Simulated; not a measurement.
# How long does CCSD(T) take for C3H10GaNO?

C3H10GaNO (SMILES CO[CH](N)[GaH][CH3]) has 16 atoms, and is taken here as neutral and with spin multiplicity 1. A run at the CCSD(T)/def2-SVP level (152 basis functions) took 1.8 min, on 2 threads of an Intel Xeon at 2.5 GHz (Skylake/Cascade Lake). Every run below took under five minutes.

Neighbour distances include: Ga–C 1.97 to 1.99 Å, C–O 1.40 to 1.44 Å, C–N 1.42 Å, Ga–H 1.58 Å. Single points, run with an electronic-structure code. Each one ran with 2 threads of an Intel Xeon at 2.5 GHz (Skylake/Cascade Lake).

| Method | Basis | Energy (hartree) | Correlation energy (hartree) | Wall time | Notes |
| --- | --- | --- | --- | --- | --- |
| MP2 | def2-TZVPP (343 functions) | −2173.26083 | −1.21330 | 34 s | 14 frozen orbitals |
| CCSD(T) | def2-SVP (152 functions) | −2172.59850 | −1.08519 | 1.8 min | 14 frozen orbitals |

No cost ratio is given, since the runs differ in settings.

Another geometry was used too. Neighbour distances include: Ga–C 2.04 to 2.06 Å, C–O 1.39 to 1.43 Å, C–N 1.46 Å, Ga–H 1.60 Å. Single point, computed with an electronic-structure code. Settings: def2-SVP (152 functions); no search from other starts. r²SCAN-D4 took 6.6 s on 2 threads of an Intel Xeon at 2.5 GHz (Skylake/Cascade Lake). Result: energy −2174.54457 hartree, HOMO–LUMO gap 4.02 eV.

The CCSD(T)/def2-SVP run was launched with `dft run input.yaml --threads 2 --pin off --max-ram 5220MiB --events-out events.jsonl --progress --plain --runs-dir runs`.

Times are wall-clock times, each measured once on a host shared with other jobs, which makes it rough. The program was a development build of December 2026, and later builds may differ in speed. Unless noted, its times include a search for a lower state from other starts. Results belong to these settings; their convergence is not shown here.
